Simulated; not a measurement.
# How long does CCSD(T) take for C7H5Br?

C7H5Br (SMILES C#CC1=CC=C(Br)C1) has 13 atoms, and is taken here as neutral and with spin multiplicity 1. A run at the CCSD(T)/def2-SVP level (155 basis functions) took 94 s, on 2 threads of an Arm Neoverse V2. Every run below took under five minutes.

Neighbour distances: C–Br 1.88 Å, C–C 1.22 to 1.52 Å, C–H 1.07 to 1.10 Å. Single points, computed with an electronic-structure code. Each one ran with 2 threads of an Arm Neoverse V2.

| Method | Basis | Energy (hartree) | Correlation energy (hartree) | Wall time | Notes |
| --- | --- | --- | --- | --- | --- |
| MP2 | def2-TZVPP (335 functions) | −2841.76400 | −1.36790 | 21 s | 16 frozen orbitals |
| CCSD(T) | def2-SVP (155 functions) | −2841.00924 | −1.22309 | 94 s | 16 frozen orbitals |

No cost ratio is given, since the runs differ in settings.

Another geometry was used too. Neighbour distances: C–Br 1.88 Å, C–C 1.20 to 1.50 Å, C–H 1.05 to 1.09 Å. Single point, run with an electronic-structure code. Settings: def2-SVP (155 functions); no search from other starts. r²SCAN-D4 took 3.9 s on 2 threads of an Arm Neoverse V2. Result: energy −2843.13157 hartree, HOMO–LUMO gap 3.13 eV.

The CCSD(T)/def2-SVP run was launched with `dft run input.yaml --threads 2 --pin off --max-ram 5220MiB --events-out events.jsonl --progress --plain --runs-dir runs`.

Each time is the wall time of a single run on a shared host, where other jobs can slow it. The program was a development build of December 2026, and later builds may differ in speed. Unless noted, its times include a search for a lower state from other starts. Results belong to these settings; their convergence is not shown here.
